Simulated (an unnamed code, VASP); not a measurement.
# How long does r²SCAN take for Sc2RhAs3?

The system is a crystal of composition Sc2RhAs3. A relaxation of cell and atoms at the r²SCAN+rVV10 level (6 atoms, 6×6×4 k mesh) needed 2.3 h in VASP, with 1 MPI rank on an AMD EPYC (Zen 5).

Starting cell: 6 atoms, space group Cm, edges of 3.711, 3.711 and 8.046 Å, angles of 88.5°, 88.5° and 87.8°, 18.44 Å³ per atom. Relaxation of cell and atoms, run with VASP 6.6.1. Settings: plane waves to 550 eV with PAW (As, Rh_pv, Sc_sv); a 6×6×4 k mesh; no spin polarisation. r²SCAN+rVV10 took 2.3 h with 1 MPI rank on an AMD EPYC (Zen 5). Result: relaxed volume 19.03 Å³/atom, no gap.

The time of r²SCAN+rVV10 includes a first relaxation with PBE, which took 34 min.

Starting cell: 6 atoms, space group Cm, edges of 3.406, 3.406 and 10.494 Å, angles of 91.2°, 91.2° and 69.4°, 18.99 Å³ per atom. Relaxation of cell and atoms, run with the unnamed code. Settings: plane waves to 420 eV with PAW; a 6×6×2 k mesh; no spin polarisation; PBEsol. Result: relaxed volume 18.44 Å³/atom, no gap.

Each step of the r²SCAN+rVV10 run was launched with `mpirun -np 1 vasp_std > vasp.out`.

Each time is the wall time of a single run on a shared host, where other jobs can slow it. Results belong to these settings; their convergence is not shown here.
